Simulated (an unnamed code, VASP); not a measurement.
# How long does HSE06 take for In8Al8Sb8As8?

The system is an interface cell of composition In8Al8Sb8As8. A run at the HSE06 level (32 atoms, 4×4×1 k mesh) needed 86 s in the unnamed code, on one NVIDIA GB300 GPU and 8 threads of an Arm Neoverse V2.

Cell: 32 atoms, edges of 4.304, 4.304 and 49.161 Å, angles of 90°. Single point with forces, populations and analysis of states, run with the unnamed code. Settings: plane waves to 420 eV with PAW; a 4×4×1 k mesh; no spin polarisation. HSE06 took 86 s on one NVIDIA GB300 GPU and 8 threads of an Arm Neoverse V2. Result: gap 0.71 eV, largest force 0.046 eV/Å.

Another structure of this composition: 32 atoms, edges of 4.304, 4.304 and 49.188 Å, angles of 90°. Single point with forces and stress, run with VASP 6.6.1. Settings: plane waves to 400 eV with PAW (Al, As, In_d, Sb); a 6×6×1 k mesh; no spin polarisation; PBEsol. Result: gap 0.29 eV, largest force 1.192 eV/Å.

The forces show that the atoms are well away from equilibrium.

The HSE06 run was launched with `dft run in.yaml --threads 8 --pin off --max-ram 118750MiB --runs-dir r --events-out ev --progress --plain --backend cuda --devices 0,`.

Each time is the wall time of a single run on a shared host, where other jobs can slow it. Other jobs may have used the GPU too. The unnamed code was a development build of December 2026, and later builds may differ in speed. Gaps lie between the cell's highest filled and lowest empty level on the k mesh. The results hold for the settings shown, and need not be converged.
